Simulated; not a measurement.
C3H4ClCuN2: results and run times by method

C3H4ClCuN2 has 11 atoms, and is taken here as neutral and with spin multiplicity 1. A run at the CCSD(T)/def2-SVP level (139 basis functions) finished in 18 s, on 4 threads of an Intel Xeon at 2.6 GHz, building on an earlier run. Every run below took under a minute.

Neighbour distances include: Cu–Cl 2.12 Å, Cu–C 1.89 Å, C–N 1.36 to 1.38 Å, C–C 1.36 Å. Single points, run with an electronic-structure code. Settings: no search from other starts. Hardware for each run: 4 threads of an Intel Xeon at 2.6 GHz.

Method     Basis                      Energy (hartree)  Correlation energy (hartree)  HOMO–LUMO gap (eV)  Wall time  Notes
LDA        def2-TZVP (261 functions)  −2320.96319       –                             3.32                2.0 s      started from an earlier run
PBE-D4     def2-TZVP (261 functions)  −2326.44640       –                             3.35                2.9 s      started from an earlier run
B97M-V     def2-TZVP (261 functions)  −2326.65848       –                             3.83                10 s       started from an earlier run
r²SCAN-D4  def2-TZVP (261 functions)  −2326.97094       –                             3.71                4.9 s      started from an earlier run
HF         STO-3G (56 functions)      −2296.89059       –                             6.68                0.65 s
PBE0-D4    def2-TZVP (261 functions)  −2326.48177       –                             5.63                5.5 s      started from an earlier run
B2PLYP     def2-TZVP (261 functions)  −2326.51379       –                             –                   20 s       19 frozen orbitals; started from an earlier run; also forces
MP2        def2-TZVP (261 functions)  −2324.92666       −1.51079                      –                   5.5 s      19 frozen orbitals; started from an earlier run
RPA@PBE    def2-TZVP (261 functions)  −2325.50344       −2.19740                      –                   7.0 s      19 frozen orbitals; started from an earlier run
CCSD(T)    def2-SVP (139 functions)   −2323.99893       −1.22211                      –                   18 s       19 frozen orbitals; started from an earlier run

No ratio to PBE-D4/def2-TZVP is drawn for the higher levels, because of different settings or a start from an earlier run.

The CCSD(T)/def2-SVP run was launched with:
    dft run in.yaml --threads 4 --pin off --events-out ev --progress --plain --max-ram 4787MiB

Each time is the wall time of a single run on a host shared with other jobs, which makes it rough. The program was a development build of December 2026, and later builds may differ in speed. Results belong to these settings; their convergence is not shown here.
